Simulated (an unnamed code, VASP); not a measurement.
# Ga2BiAs3: results and run times by method

The system is a crystal of composition Ga2BiAs3. A relaxation of cell and atoms at the r²SCAN+rVV10 level (6 atoms, 8×8×8 k mesh) needed 2.8 min in the unnamed code, on 2 threads of an AMD EPYC 7R13 (Zen 3).

Starting cell: 6 atoms, space group Immm, edges of 8.592 Å, angles of 160.4°, 142.4° and 42.7°, 21.63 Å³ per atom. Relaxation of cell and atoms, computed with the unnamed code. Further output: fields on a grid. Settings: plane waves to 500 eV with PAW; an 8×8×8 k mesh; no spin polarisation. r²SCAN+rVV10 took 2.8 min on 2 threads of an AMD EPYC 7R13 (Zen 3). Result: relaxed volume 21.88 Å³/atom, no gap.

The cell is the same as at the start above. Single point with forces and stress, run with VASP 6.6.1. Settings: plane waves to 500 eV with PAW (As, Bi_d, Ga_d); an 8×8×8 k mesh; no spin polarisation; PBEsol. Result: no gap, pressure 0.1 GPa.

The r²SCAN+rVV10 run was launched with `dft run input.yaml --threads 2 --pin off --max-ram 20275MiB --backend cpu --events-out ev --progress --plain --runs-dir out`.

Times are wall-clock times, each measured once on a shared host, where other jobs can slow it. The times of the unnamed code are those of a development build of December 2026. Results belong to these settings; their convergence is not shown here.
